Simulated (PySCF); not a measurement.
# C6H12Se at 2 levels of theory: results, times and hardware

C6H12Se (SMILES CCCC1CC1[SeH]) has 19 atoms, and is taken here as neutral and with spin multiplicity 1. A TDDFT calculation at the B3LYP/def2-SVPD level (257 basis functions) needed 87 s in PySCF, on 1 thread of an Arm Neoverse N1. Every run below took under five minutes.

Neighbour distances: C–Se 1.93 Å, C–C 1.50 to 1.52 Å, Se–H 1.47 Å, C–H 1.09 to 1.10 Å. TDDFT calculation with polarisability, run with PySCF 2.14.0 (with in-house routines). Settings: def2-SVPD (257 functions); density fitting; continuum solvent, chloroform. B3LYP (6 singlets) took 87 s on 1 thread of an Arm Neoverse N1. Result: lowest singlet excitation 4.94 eV, HOMO–LUMO gap 6.19 eV.

The geometry is the same as above. NMR calculation with field gradients, computed with PySCF 2.14.0 (with in-house routines). Settings: pcSseg-1 (203 functions); density fitting; continuum solvent, chloroform. PBE0 took 56 s on 1 thread of an Arm Neoverse N1. Result: mean C shielding 163.7 ppm, mean H shielding 30.02 ppm, HOMO–LUMO gap 6.93 eV.

Times are wall-clock times, each measured once on a shared host, where other jobs can slow it. Results belong to these settings; their convergence is not shown here.
